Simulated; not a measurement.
What HF and r²SCAN cost for C6H7Al

C6H7Al (SMILES C#C[CH2][Al]([CH3])[C]#C) has 14 atoms, and is taken here as neutral and with spin multiplicity 1. A run at the r²SCAN-D4/def2-SVP level (137 basis functions) took 4.2 s, on 2 threads of an Intel Xeon at 2.5 GHz (Skylake/Cascade Lake). Every run below took under ten seconds.

Neighbour distances: Al–C 1.95 to 2.02 Å, C–C 1.20 to 1.45 Å, C–H 1.05 to 1.10 Å. Single points, run with an electronic-structure code. Hardware for each run: 2 threads of an Intel Xeon at 2.5 GHz (Skylake/Cascade Lake).

Method     Basis                     Energy (hartree)  HOMO–LUMO gap (eV)  Wall time  Notes
r²SCAN-D4  def2-SVP (137 functions)  −474.73963        4.00                4.2 s      no search from other starts
HF         STO-3G (46 functions)     −467.40645        –                   0.67 s

No ratio is drawn from the two times, since the runs differ in settings.

The r²SCAN-D4/def2-SVP run was launched with:
    dft run input.yaml --threads 2 --pin off --max-ram 5220MiB --events-out events.jsonl --progress --plain --runs-dir runs

Times are wall-clock times, each measured once on a shared host, where other jobs can slow it. The times of the program are those of a development build of December 2026. Unless noted, its times include a search for a lower state from other starts. The results hold for the settings shown, and need not be converged.
